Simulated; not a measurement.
# AlGeH4Cl: results and run times by method

AlGeH4Cl has 7 atoms, and is taken here with a charge of +1 and with spin multiplicity 2. A run at the MP2/def2-TZVP level (146 basis functions) needed 6.0 s, on 1 thread of an Arm Neoverse V1. Every run below took under ten seconds.

Neighbour distances: Al–Ge 2.77 Å, Al–Cl 2.05 Å, Ge–H 1.52 to 1.53 Å, Al–H 1.57 Å. Single points, computed with an electronic-structure code. Settings: def2-TZVP (146 functions); unrestricted. Each one ran with 1 thread of an Arm Neoverse V1.
- PBE: 6.3 s; energy −2781.13834 hartree
- HF: 5.4 s; energy −2778.89786 hartree
- B3LYP: 9.3 s; energy −2781.87425 hartree
- MP2 (19 frozen orbitals): 6.0 s; energy −2779.37965 hartree, correlation energy −0.48176 hartree

No ratio to PBE is drawn for B3LYP or MP2, because of searches for a lower state.

The MP2 run was launched with `dft run in.yaml --threads 1 --pin off --max-ram 3480MiB --events-out events.jsonl --progress --plain --runs-dir runs`.

Each time is the wall time of a single run on a shared host, where other jobs can slow it. The times of the program are those of a development build of December 2026. Unless noted, its times include a search for a lower state from other starts. Results belong to these settings; their convergence is not shown here.
